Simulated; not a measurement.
# Timings for CH3Se: PBE, CCSD(T) and more

CH3Se has 5 atoms, and is taken here with a charge of −1 and with spin multiplicity 1. A run at the CCSD(T)/def2-TZVPPD level (145 basis functions) finished in 24 s, on 2 threads of an Arm Neoverse V1. Every run below took under a minute.

Neighbour distances: C–Se 1.81 Å, Se–H 1.48 Å, C–H 1.11 Å. No bond of normal length joins CH2Se and H, which come within 1.92 Å. Single points, run with an electronic-structure code. Settings: def2-TZVPPD (145 functions). Hardware for each run: 2 threads of an Arm Neoverse V1.
- PBE-D4: 1.4 s; energy −2440.91714 hartree
- r²SCAN-D4: 3.0 s; energy −2441.28615 hartree
- B3LYP-D4: 1.9 s; energy −2441.36920 hartree
- PBE0-D4: 1.8 s; energy −2440.98453 hartree, HOMO–LUMO gap 2.95 eV
- ωB97M-V: 6.5 s; energy −2441.14673 hartree
- CCSD(T) (10 frozen orbitals): 24 s; energy −2439.79815 hartree, correlation energy −0.53860 hartree

With matching settings and hardware, r²SCAN-D4 took about 2.2 times as long as PBE-D4, ωB97M-V about 4.8 times and CCSD(T) about 17 times. The highest filled level lies above zero in at least one run, where the extra charge is then held only by the finite basis.

The CCSD(T) run was launched with `dft run in.yaml --threads 2 --pin off --events-out ev --progress --plain --max-ram 4352MiB`.

Times are wall-clock times, each measured once on a shared host, where other jobs can slow it. The times of the program are those of a development build of December 2026. Unless noted, its times include a search for a lower state from other starts. The results hold for the settings shown, and need not be converged.
